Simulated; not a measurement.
What PBE and CCSD(T) cost for BSiH2O

BSiH2O has 5 atoms, and is taken here as neutral and with spin multiplicity 2. A run at the CCSD(T)/def2-TZVPP level (132 basis functions) took 28 s, on 2 threads of an Arm Neoverse V1. Every run below took under a minute.

Neighbour distances: Si–O 1.67 Å, B–O 1.28 Å, Si–H 1.48 Å. Single points, run with an electronic-structure code. Settings: def2-TZVPP (132 functions); unrestricted. Hardware for each run: 2 threads of an Arm Neoverse V1.

Method     Energy (hartree)  Correlation energy (hartree)  Wall time  Notes
PBE-D4     −390.49400        –                             2.2 s
r²SCAN-D4  −390.68542        –                             6.0 s
B3LYP-D4   −390.80227        –                             2.4 s
PBE0-D4    −390.52673        –                             2.5 s
ωB97M-V    −390.71572        –                             7.0 s
CCSD(T)    −390.12579        −0.44528                      28 s       7 frozen orbitals

No ratio to PBE-D4 is drawn for the higher levels, because of different settings or searches for a lower state.

The CCSD(T) run was launched with:
    dft run in.yaml --threads 2 --pin off --events-out ev --progress --plain --max-ram 4352MiB

Times are wall-clock times, each measured once on a host shared with other jobs, which makes it rough. The program was a development build of December 2026, and later builds may differ in speed. Unless noted, its times include a search for a lower state from other starts. Results belong to these settings; their convergence is not shown here.
